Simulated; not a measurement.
# C4H7ClF2Si at 5 levels of theory: results, times and hardware

C4H7ClF2Si (SMILES F[Si](F)(CCl)C1CC1) has 15 atoms, and is taken here as neutral and with spin multiplicity 1. A geometry optimisation at the B3LYP-D4/def2-TZVP level (302 basis functions) finished in 65 s, on 4 threads of an Intel Xeon Platinum 8488C (Sapphire Rapids). Every run below took under five minutes.

Neighbour distances at the start include: Si–F 1.63 to 1.64 Å, C–Cl 1.81 Å, Si–C 1.84 to 1.89 Å, C–C 1.50 to 1.53 Å. Geometry optimisations, run with an electronic-structure code.

| Method | Basis | Energy (hartree) | Dipole (D) | Wall time | Hardware |
| --- | --- | --- | --- | --- | --- |
| PBE-D4 | def2-SVP (155 functions) | −1104.89594 | 1.85 | 21 s | 4 threads, Intel Xeon at 2.5 GHz (Skylake/Cascade Lake) |
| r²SCAN-D4 | def2-TZVP (302 functions) | −1106.09175 | 1.99 | 53 s | 4 threads, Intel Xeon Platinum 8488C (Sapphire Rapids) |
| HF | 6-31G* (142 functions) | −1102.94759 | 2.29 | 84 s | 4 threads, Intel Xeon at 2.5 GHz (Skylake/Cascade Lake) |
| B3LYP-D4 | def2-TZVP (302 functions) | −1106.37865 | 1.98 | 65 s | 4 threads, Intel Xeon Platinum 8488C (Sapphire Rapids) |
| PBE0-D4 | def2-TZVP (302 functions) | −1105.67823 | 1.99 | 60 s | 4 threads, Intel Xeon Platinum 8488C (Sapphire Rapids) |

No ratio to PBE-D4/def2-SVP is drawn for r²SCAN-D4/def2-TZVP, B3LYP-D4/def2-TZVP or PBE0-D4/def2-TZVP, since the runs differ in hardware and settings.

The B3LYP-D4/def2-TZVP run was launched with `dft run input.yaml --threads 4 --pin off --max-ram 10240MiB --backend cpu --events-out ev --progress --plain --runs-dir out`.

Each time is the wall time of a single run on a shared host, where other jobs can slow it. The times of the program are those of a development build of December 2026. Unless noted, its times include a search for a lower state from other starts. The results hold for the settings shown, and need not be converged.
